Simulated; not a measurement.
C3H10AsCu: results and run times by method

C3H10AsCu has 15 atoms, and is taken here as neutral and with spin multiplicity 3, which need not be its ground state. A run at the PBE0-D4/def2-TZVP level (246 basis functions) finished in 36 s, on 4 threads of an Intel Xeon at 2.6 GHz. Every run below took under a minute.

Neighbour distances: Cu–As 2.31 Å, C–As 1.96 to 1.97 Å, Cu–H 1.52 Å, C–H 1.11 Å. Single points, run with an electronic-structure code. Settings: def2-TZVP (246 functions); unrestricted; no search from other starts. Each run used 4 threads of an Intel Xeon at 2.6 GHz.

Method     Energy (hartree)  Wall time  Notes
PBE-D4     −3995.89302       14 s       started from an earlier run
r²SCAN-D4  −3996.54599       25 s       started from an earlier run
PBE0-D4    −3995.97636       36 s

No ratio to PBE-D4 is drawn for r²SCAN-D4 or PBE0-D4, because of different settings or a start from an earlier run.

The PBE0-D4 run was launched with:
    dft run in.yaml --threads 4 --pin off --events-out ev --progress --plain --max-ram 4787MiB

Each time is the wall time of a single run on a shared host, where other jobs can slow it. The program was a development build of December 2026, and later builds may differ in speed. Results belong to these settings; their convergence is not shown here.
